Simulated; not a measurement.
AsTe3 at 8 levels of theory: results, times and hardware

AsTe3 has 4 atoms, and is taken here as neutral and with spin multiplicity 2. A run at the CCSD(T)/def2-SVP level (110 basis functions) took 58 s, on 4 threads of an Intel Xeon Platinum 8259CL (Cascade Lake), building on an earlier run. Every run below took under a minute.

Neighbour distances: Te–Te 2.73 Å, As–Te 2.51 to 2.72 Å. Single points, run with an electronic-structure code. Settings: unrestricted; no search from other starts. Each run used 4 threads of an Intel Xeon Platinum 8259CL (Cascade Lake).

Method     Basis                      Energy (hartree)  Correlation energy (hartree)  Dipole (D)  Wall time  Notes
PBE-D4     def2-TZVP (198 functions)  −3039.70630       –                             –           5.5 s      core potential; started from an earlier run
revPBE-D4  def2-TZVP (198 functions)  −3040.01988       –                             –           4.8 s      core potential; started from an earlier run
r²SCAN-D4  def2-TZVP (198 functions)  −3040.34579       –                             –           9.0 s      core potential; started from an earlier run
HF         STO-3G (99 functions)      −21850.78535      –                             –           5.5 s
PBE0-D4    def2-TZVP (198 functions)  −3039.80620       –                             0.93        14 s       core potential; started from an earlier run; also forces
MP2        def2-TZVP (198 functions)  −3036.89937       −1.61883                      –           13 s       21 frozen orbitals; core potential; started from an earlier run
RPA@PBE    def2-TZVP (198 functions)  −3037.29487       −2.09924                      –           10 s       21 frozen orbitals; core potential; started from an earlier run
CCSD(T)    def2-SVP (110 functions)   −3035.56871       −0.60316                      –           58 s       21 frozen orbitals; core potential; started from an earlier run

No ratio to PBE-D4/def2-TZVP is drawn for the higher levels, because of different settings or a start from an earlier run.

The CCSD(T)/def2-SVP run was launched with:
    dft run in.yaml --threads 4 --pin off --events-out ev --progress --plain --max-ram 4787MiB

Each time is the wall time of a single run on a host shared with other jobs, which makes it rough. The times of the program are those of a development build of December 2026. Results belong to these settings; their convergence is not shown here.
